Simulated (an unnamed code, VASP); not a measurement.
Timings for Ga6Al10As16: HSE06

The system is an interface cell of composition Ga6Al10As16. A run at the HSE06 level (32 atoms, 4×3×1 k mesh) took 50 s in the unnamed code, on one NVIDIA H100 GPU and 4 threads of an AMD EPYC 7R13 (Zen 3).

Cell: 32 atoms, edges of 4.002, 5.660 and 32.099 Å, angles of 90°. Single point with forces, populations and analysis of states, computed with the unnamed code. Settings: plane waves to 420 eV with PAW; a 4×3×1 k mesh; no spin polarisation. HSE06 took 50 s on one NVIDIA H100 GPU and 4 threads of an AMD EPYC 7R13 (Zen 3). Result: gap 1.77 eV, largest force 0.056 eV/Å.

The cell is the same as above. Single point with forces and stress, run with VASP 6.6.1. Settings: plane waves to 400 eV with PAW (Al, As, Ga_d); a 6×4×1 k mesh; no spin polarisation. Result: gap 1.01 eV, largest force 0.018 eV/Å.

The HSE06 run was launched with:
    dft run in.yaml --threads 4 --pin off --max-ram 61750MiB --runs-dir r --events-out ev --progress --plain --backend cuda --devices 0, --max-vram 37GiB

Times are wall-clock times, each measured once on a shared host, where other jobs can slow it. Other jobs may have used the GPU too. The times of the unnamed code are those of a development build of December 2026. Gaps lie between the cell's highest filled and lowest empty level on the k mesh. The results hold for the settings shown, and need not be converged.
